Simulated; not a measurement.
Ag2 at 7 levels of theory: results, times and hardware

Ag2 has 2 atoms, and is taken here with a charge of +1 and with spin multiplicity 2. A run at the CCSD(T)/def2-QZVPP level (176 basis functions) needed 12 s, on one NVIDIA H100 GPU and 2 threads of an AMD EPYC 7R13 (Zen 3). Every run below took under a minute.

Neighbour distances: Ag–Ag 2.58 Å. Single points, run with an electronic-structure code. Settings: unrestricted; core potential.

Method     Basis                       Energy (hartree)  Correlation energy (hartree)  Wall time  Hardware                                            Notes
PBE-D4     def2-TZVPP (112 functions)  −293.73884        –                             1.6 s      2 threads, AMD EPYC 7R13 (Zen 3)
r²SCAN-D4  def2-TZVPP (112 functions)  −293.81111        –                             2.7 s      2 threads, AMD EPYC 7R13 (Zen 3)
B3LYP-D4   def2-TZVPP (112 functions)  −293.82609        –                             2.1 s      2 threads, AMD EPYC 7R13 (Zen 3)
PBE0-D4    def2-TZVPP (112 functions)  −293.71044        –                             1.7 s      2 threads, AMD EPYC 7R13 (Zen 3)
ωB97M-V    def2-TZVPP (112 functions)  −293.58711        –                             6.0 s      2 threads, AMD EPYC 7R13 (Zen 3)
B2PLYP     def2-TZVPP (112 functions)  −293.54940        –                             2.7 s      2 threads, AMD EPYC 7R13 (Zen 3)                    no frozen orbitals
CCSD(T)    def2-TZVPP (112 functions)  −293.29925        −1.26373                      23 s       1 × NVIDIA H100 + 2 threads, AMD EPYC 7R13 (Zen 3)  no frozen orbitals
CCSD(T)    def2-QZVPP (176 functions)  −293.46913        −1.43078                      12 s       1 × NVIDIA H100 + 2 threads, AMD EPYC 7R13 (Zen 3)  no frozen orbitals

No ratio to PBE-D4/def2-TZVPP is drawn for the higher levels, because of different hardware or settings or searches for a lower state.

The CCSD(T)/def2-QZVPP run was launched with:
    dft run in.yaml --threads 2 --pin off --events-out ev --progress --plain --max-ram 32768MiB --backend cuda --devices 0, --max-vram 18GiB

Each time is the wall time of a single run on a host shared with other jobs, which makes it rough. Other jobs may have used the GPU too. The program was a development build of December 2026, and later builds may differ in speed. Unless noted, its times include a search for a lower state from other starts. The results hold for the settings shown, and need not be converged.
